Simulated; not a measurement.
# What PBE and RPA@PBE cost for Ca7Si2

Ca7Si2 has 9 atoms, and is taken here as neutral and with spin multiplicity 1. A run at the RPA@PBE/def2-TZVP level (326 basis functions) finished in 71 s, on 4 threads of an Intel Xeon 6975P-C (Granite Rapids), building on an earlier run. Every run below took under five minutes.

Neighbour distances: Ca–Ca 3.53 to 3.88 Å, Ca–Si 2.84 to 3.18 Å, Si–Si 2.39 Å. Single points, run with an electronic-structure code. Settings: no search from other starts. Hardware for each run: 4 threads of an Intel Xeon 6975P-C (Granite Rapids).

| Method | Basis | Energy (hartree) | Correlation energy (hartree) | HOMO–LUMO gap (eV) | Dipole (D) | Wall time | Notes |
| --- | --- | --- | --- | --- | --- | --- | --- |
| PBE-D4 | def2-TZVP (326 functions) | −5320.35448 | – | 0.29 | – | 6.5 s | started from an earlier run |
| revPBE-D4 | def2-TZVP (326 functions) | −5321.35332 | – | 0.31 | – | 6.5 s | started from an earlier run |
| B97M-V | def2-TZVP (326 functions) | −5320.82057 | – | 0.34 | – | 26 s | started from an earlier run |
| r²SCAN-D4 | def2-TZVP (326 functions) | −5321.84156 | – | 0.39 | 2.87 | 15 s | started from an earlier run; also forces |
| HF | STO-3G (109 functions) | −5261.02783 | – | 3.69 | – | 1.2 s |  |
| PBE0-D4 | def2-TZVP (326 functions) | −5320.69863 | – | 1.15 | – | 20 s | started from an earlier run |
| ωB97M-V | def2-TZVP (326 functions) | −5321.87438 | – | 3.33 | – | 63 s | started from an earlier run |
| MP2 | def2-TZVP (326 functions) | −5316.94280 | −1.81052 | – | – | 84 s | 45 frozen orbitals; started from an earlier run |
| RPA@PBE | def2-TZVP (326 functions) | −5317.80163 | −2.81957 | – | – | 71 s | 45 frozen orbitals; started from an earlier run |

No ratio to PBE-D4/def2-TZVP is drawn for the higher levels, because of different settings or a start from an earlier run.

The RPA@PBE/def2-TZVP run was launched with `dft run in.yaml --threads 4 --pin off --events-out ev --progress --plain --max-ram 8704MiB`.

Times are wall-clock times, each measured once on a shared host, where other jobs can slow it. The times of the program are those of a development build of December 2026. The results hold for the settings shown, and need not be converged.
